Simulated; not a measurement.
# How long does HSE06 take for Ge52P?

The system is a supercell of composition Ge52P. A run at the HSE06 level (53 atoms, 1×1×1 shifted k mesh) needed 52 s, on one NVIDIA H100 GPU and 2 threads of an AMD EPYC 7R13 (Zen 3).

Cell: 53 atoms, edges of 12.032 Å, angles of 60°, 23.24 Å³ per atom. Single points with forces, run with an electronic-structure code. Settings: spin-polarised; total moment held. Each one ran with one NVIDIA H100 GPU and 2 threads of an AMD EPYC 7R13 (Zen 3).

| Method | Basis | k mesh | Gap (eV) | Largest force (eV/Å) | Net moment (μB) | Wall time |
| --- | --- | --- | --- | --- | --- | --- |
| PBE | PAW (an earlier set), 420 eV | 2×2×2 shifted | none | 0.304 | 1.00 | 7.4 s |
| r²SCAN | PAW (an earlier set), 500 eV | 1×1×1 shifted | 0.15 | 0.323 | 1.00 | 3.5 s |
| HSE06 | PAW (an earlier set), 420 eV | 1×1×1 shifted | – | 0.332 | – | 52 s |

No ratio to PBE is drawn for r²SCAN or HSE06, since the runs differ in settings. At one k point in this cell, the results of HSE06 may be off.

Each time is the wall time of a single run on a host shared with other jobs, which makes it rough. Other jobs may have used the GPU too. The program was a development build of December 2026, and later builds may differ in speed. With spin, its times can include a search for a lower state. Gaps lie between the cell's highest filled and lowest empty level on the k mesh. Results belong to these settings; their convergence is not shown here.
